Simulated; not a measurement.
# What HF and r²SCAN cost for C2H3BrFSi

C2H3BrFSi (SMILES [CH]=C[SiH](F)Br) has 8 atoms, and is taken here as neutral and with spin multiplicity 2. A run at the r²SCAN-D4/def2-SVP level (107 basis functions) needed 4.8 s, on 2 threads of an Arm Neoverse V2. Every run below took under ten seconds.

Neighbour distances include: Si–Br 2.20 Å, Si–F 1.60 Å, Si–C 1.90 Å, C–C 1.29 Å. Single points, computed with an electronic-structure code. Settings: unrestricted. Hardware for each run: 2 threads of an Arm Neoverse V2.

| Method | Basis | Energy (hartree) | Wall time | Notes |
| --- | --- | --- | --- | --- |
| r²SCAN-D4 | def2-SVP (107 functions) | −3040.85576 | 4.8 s | no search from other starts |
| HF | STO-3G (45 functions) | −3004.84010 | 0.86 s |  |

No ratio is drawn from the two times, since the runs differ in settings. ⟨S²⟩ of the unrestricted determinant reaches 1.07, against 0.75 for a pure spin state.

The r²SCAN-D4/def2-SVP run was launched with `dft run input.yaml --threads 2 --pin off --max-ram 4350MiB --events-out events.jsonl --progress --plain --runs-dir runs`.

Each time is the wall time of a single run on a shared host, where other jobs can slow it. The program was a development build of December 2026, and later builds may differ in speed. Unless noted, its times include a search for a lower state from other starts. The results hold for the settings shown, and need not be converged.
